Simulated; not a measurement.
# The cost of calculations on AlSi3H2

AlSi3H2 (SMILES [Al][Si][Si][Si].[H].[H]) has 6 atoms, and is taken here as neutral and with spin multiplicity 2. A run at the r²SCAN-D4/def2-SVP level (82 basis functions) needed 5.7 s, on 1 thread of an Intel Xeon 6975P-C (Granite Rapids). Every run below took under ten seconds.

Neighbour distances: Si–Si 2.19 to 2.25 Å, Al–Si 2.46 Å. No bond of normal length joins AlSi3, H and H, which come within 2.13 Å. Single points, computed with an electronic-structure code. Settings: unrestricted. Each run used 1 thread of an Intel Xeon 6975P-C (Granite Rapids).

| Method | Basis | Energy (hartree) | Wall time | Notes |
| --- | --- | --- | --- | --- |
| r²SCAN-D4 | def2-SVP (82 functions) | −1111.41802 | 5.7 s | no search from other starts |
| HF | STO-3G (38 functions) | −1096.56019 | 2.5 s |  |

No ratio is drawn from the two times, since the runs differ in settings. ⟨S²⟩ of the unrestricted determinant reaches 2.49, against 0.75 for a pure spin state.

The r²SCAN-D4/def2-SVP run was launched with `dft run input.yaml --threads 1 --pin off --max-ram 2610MiB --events-out events.jsonl --progress --plain --runs-dir runs`.

Each time is the wall time of a single run on a shared host, where other jobs can slow it. The program was a development build of December 2026, and later builds may differ in speed. Unless noted, its times include a search for a lower state from other starts. The results hold for the settings shown, and need not be converged.
